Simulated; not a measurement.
# The cost of calculations on MgAl143N144

The system is a supercell of composition MgAl143N144 with a charge of +1 per cell. A run at the HSE06 level (288 atoms, 1×1×1 shifted k mesh) needed 11 min, on one NVIDIA GB200 GPU and 8 threads of an Arm Neoverse V2.

Cell: 288 atoms, edges of 12.455, 16.180 and 14.951 Å, angles of 90°, 10.46 Å³ per atom. Single points with forces, populations and analysis of states, computed with an electronic-structure code. Settings: a 1×1×1 shifted k mesh; spin-polarised; symmetry off.

| Method | Basis | Gap (eV) | Largest force (eV/Å) | Net moment (μB) | Wall time | Hardware |
| --- | --- | --- | --- | --- | --- | --- |
| PBE | PAW, 420 eV | none | 0.043 | 1.10 | 37 s | 1 × NVIDIA H100 + 4 threads, AMD EPYC 7R13 (Zen 3) |
| r²SCAN | PAW, 500 eV | 0.01 | 0.251 | 1.51 | 68 s | 1 × NVIDIA H100 + 4 threads, AMD EPYC 7R13 (Zen 3) |
| HSE06 | PAW, 420 eV | 0.09 | 0.924 | 2.00 | 11 min | 1 × NVIDIA GB200 + 8 threads, Arm Neoverse V2 |

No ratio to PBE is drawn for r²SCAN or HSE06, since the runs differ in hardware or settings. At one k point in this cell, the results of HSE06 may be off.

The HSE06 run was launched with `dft run in.yaml --threads 8 --pin off --max-ram 118750MiB --runs-dir r --events-out ev --progress --plain --backend cuda --devices 0, --max-vram 170GiB`.

Each time is the wall time of a single run on a host shared with other jobs, which makes it rough. Other jobs may have used the GPU too. The program was a development build of December 2026, and later builds may differ in speed. With spin, its times can include a search for a lower state. Gaps lie between the cell's highest filled and lowest empty level on the k mesh. The 1×1×1 mesh is coarse, and a denser one would cost more. The results hold for the settings shown, and need not be converged.
